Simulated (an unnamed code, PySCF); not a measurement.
# C4H10Se: results and run times by method

C4H10Se (SMILES CC(C)C[SeH]) has 15 atoms, and is taken here as neutral and with spin multiplicity 1. A run at the CCSD(T)/def2-SVP level (138 basis functions) took 17 s in the unnamed code, on 4 threads of an Arm Neoverse V2.

Neighbour distances: C–Se 1.99 Å, C–C 1.53 to 1.54 Å, Se–H 1.48 Å, C–H 1.11 to 1.12 Å. Single points, computed with the unnamed code. Each run used 4 threads of an Arm Neoverse V2.

| Method | Basis | Energy (hartree) | Correlation energy (hartree) | Wall time | Notes |
| --- | --- | --- | --- | --- | --- |
| MP2 | def2-TZVPP (312 functions) | −2558.18231 | −0.99108 | 5.4 s | 13 frozen orbitals |
| CCSD(T) | def2-SVP (138 functions) | −2557.63721 | −0.91250 | 17 s | 13 frozen orbitals |

No ratio is drawn from the two times, since the runs differ in settings.

Another geometry was used too. Neighbour distances: C–Se 1.97 Å, C–C 1.52 to 1.53 Å, Se–H 1.45 Å, C–H 1.09 to 1.10 Å. TDDFT calculation with polarisability and fields on a grid, run with PySCF 2.14.0 (with in-house routines). Settings: def2-SVPD (201 functions); density fitting; PBE0 (6 singlets and 2 triplets). Result: lowest singlet excitation 4.91 eV, HOMO–LUMO gap 6.44 eV.

Another geometry was used too. Neighbour distances: C–Se 1.99 Å, C–C 1.52 to 1.53 Å, Se–H 1.44 Å, C–H 1.09 to 1.10 Å. Single point, computed with the unnamed code. Settings: def2-SVP (138 functions); no search from other starts. r²SCAN-D4 took 1.4 s on 4 threads of an Arm Neoverse V2. Result: energy −2559.48239 hartree.

The CCSD(T)/def2-SVP run was launched with `dft run input.yaml --threads 4 --pin off --max-ram 7830MiB --events-out events.jsonl --progress --plain --runs-dir runs`.

Times are wall-clock times, each measured once on a host shared with other jobs, which makes it rough. The unnamed code was a development build of December 2026, and later builds may differ in speed. Unless noted, its times include a search for a lower state from other starts. The results hold for the settings shown, and need not be converged.
